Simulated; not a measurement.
# Ag2Cl at 9 levels of theory: results, times and hardware

Ag2Cl has 3 atoms, and is taken here with a charge of +1 and with spin multiplicity 5, which need not be its ground state. A run at the RPA@PBE/def2-TZVP level (117 basis functions) took 4.2 s, on 4 threads of an Arm Neoverse V1, building on an earlier run. Every run below took under a minute.

Neighbour distances: Ag–Cl 2.53 Å. Single points, run with an electronic-structure code. Settings: def2-TZVP (117 functions); unrestricted; core potential; started from an earlier run. Each one ran with 4 threads of an Arm Neoverse V1.

| Method | Energy (hartree) | Correlation energy (hartree) | Wall time | Notes |
| --- | --- | --- | --- | --- |
| LDA | −751.71327 | – | 2.3 s | no search from other starts |
| PBE-D4 | −753.57330 | – | 4.2 s | no search from other starts |
| B97M-V | −753.58712 | – | 9.0 s | no search from other starts |
| r²SCAN-D4 | −753.79606 | – | 6.5 s | no search from other starts |
| HF | −751.32113 | – | 1.6 s | no search from other starts |
| HSE06-D4 | −753.54362 | – | 4.5 s | no search from other starts |
| PBE0-D4 | −753.55230 | – | 14 s |  |
| PBE-QIDH | −753.18857 | – | 5.5 s | 5 frozen orbitals; no search from other starts |
| RPA@PBE | −752.78034 | −1.57697 | 4.2 s | 5 frozen orbitals; no search from other starts |

No ratio to PBE-D4 is drawn for the higher levels, because of different settings or a start from an earlier run.

The RPA@PBE run was launched with `dft run in.yaml --threads 4 --pin off --events-out ev --progress --plain --max-ram 3916MiB`.

Times are wall-clock times, each measured once on a shared host, where other jobs can slow it. The program was a development build of December 2026, and later builds may differ in speed. Unless noted, its times include a search for a lower state from other starts. The results hold for the settings shown, and need not be converged.
